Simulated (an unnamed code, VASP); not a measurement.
# The cost of calculations on Ba2LuCu3O6

The system is a crystal of composition Ba2LuCu3O6. A relaxation of cell and atoms at the r²SCAN level (12 atoms, 8×8×3 k mesh) took 88 s in the unnamed code, on 4 threads of an Intel Xeon 6975P-C (Granite Rapids).

Starting cell: 12 atoms, space group P4/mmm, edges of 3.840, 3.840 and 11.841 Å, angles of 90°, 14.55 Å³ per atom. Relaxation of cell and atoms, computed with the unnamed code. Settings: plane waves to 500 eV with PAW (an earlier set); an 8×8×3 k mesh; no spin polarisation. r²SCAN took 88 s on 4 threads of an Intel Xeon 6975P-C (Granite Rapids). Result: relaxed volume 14.56 Å³/atom, no gap.

The cell is the same as at the start above. Single point with forces and stress, run with VASP 6.6.1. Settings: plane waves to 520 eV with PAW (Ba_sv, Cu, Lu, O); a 7×7×3 k mesh; no spin polarisation; PBE. Result: no gap, pressure 4.0 GPa, largest force 0.109 eV/Å.

The r²SCAN run was launched with `dft run input.yaml --threads 4 --pin off --max-ram 10240MiB --backend cpu --events-out ev --progress --plain --runs-dir out`.

Each time is the wall time of a single run on a host shared with other jobs, which makes it rough. The unnamed code was a development build of December 2026, and later builds may differ in speed. Results belong to these settings; their convergence is not shown here.
